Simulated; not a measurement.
# The cost of calculations on CH4BrNOSi

CH4BrNOSi (SMILES N=C[SiH](O)Br) has 9 atoms, and is taken here as neutral and with spin multiplicity 1. A run at the CCSD(T)/def2-TZVPP level (239 basis functions) needed 2.0 min, on 4 threads of an Intel Xeon Platinum 8175M (Skylake). Every run below took under five minutes.

Neighbour distances include: Si–Br 2.22 Å, Si–O 1.63 Å, Si–C 1.88 Å, C–N 1.27 Å. Single points, computed with an electronic-structure code. Each one ran with 4 threads of an Intel Xeon Platinum 8175M (Skylake).

| Method | Basis | Energy (hartree) | Correlation energy (hartree) | HOMO–LUMO gap (eV) | Dipole (D) | Wall time | Notes |
| --- | --- | --- | --- | --- | --- | --- | --- |
| LDA | def2-TZVPP (239 functions) | −3028.22647 | – | 3.42 | – | 1.3 s |  |
| BLYP-D4 | def2-TZVPP (239 functions) | −3034.29202 | – | 3.65 | – | 1.9 s |  |
| B97M-V | def2-TZVPP (239 functions) | −3033.72716 | – | 4.29 | – | 7.5 s |  |
| r²SCAN-D4 | def2-TZVPP (239 functions) | −3034.16722 | – | 4.04 | 1.31 | 4.0 s | also forces |
| HSE06-D4 | def2-TZVPP (239 functions) | −3033.68025 | – | 5.27 | – | 3.6 s |  |
| PBE0-D4 | def2-TZVPP (239 functions) | −3033.69092 | – | 6.06 | – | 3.2 s |  |
| r²SCANh-D4 | def2-TZVPP (239 functions) | −3034.15482 | – | 4.96 | – | 4.7 s |  |
| PBE-QIDH | def2-TZVPP (239 functions) | −3033.26697 | – | – | – | 7.0 s | 17 frozen orbitals |
| MP2 | def2-QZVPP (450 functions) | −3032.45383 | −1.36251 | – | – | 26 s | 17 frozen orbitals |
| RPA@PBE | def2-TZVPP (239 functions) | −3032.51092 | −1.55094 | – | – | 4.6 s | 17 frozen orbitals |
| CCSD(T) | def2-TZVPP (239 functions) | −3032.08342 | −1.05855 | – | – | 2.0 min | 17 frozen orbitals |

On like hardware and at like settings, PBE-QIDH/def2-TZVPP took about 5.4 times as long as LDA/def2-TZVPP, RPA@PBE/def2-TZVPP about 3.5 times and CCSD(T)/def2-TZVPP about 93 times. No ratio to LDA/def2-TZVPP is drawn for r²SCAN-D4/def2-TZVPP or MP2/def2-QZVPP, since the runs differ in settings.

The CCSD(T)/def2-TZVPP run was launched with `dft run in.yaml --threads 4 --pin off --events-out ev --progress --plain --max-ram 10444MiB`.

Times are wall-clock times, each measured once on a shared host, where other jobs can slow it. The program was a development build of December 2026, and later builds may differ in speed. Unless noted, its times include a search for a lower state from other starts. Results belong to these settings; their convergence is not shown here.
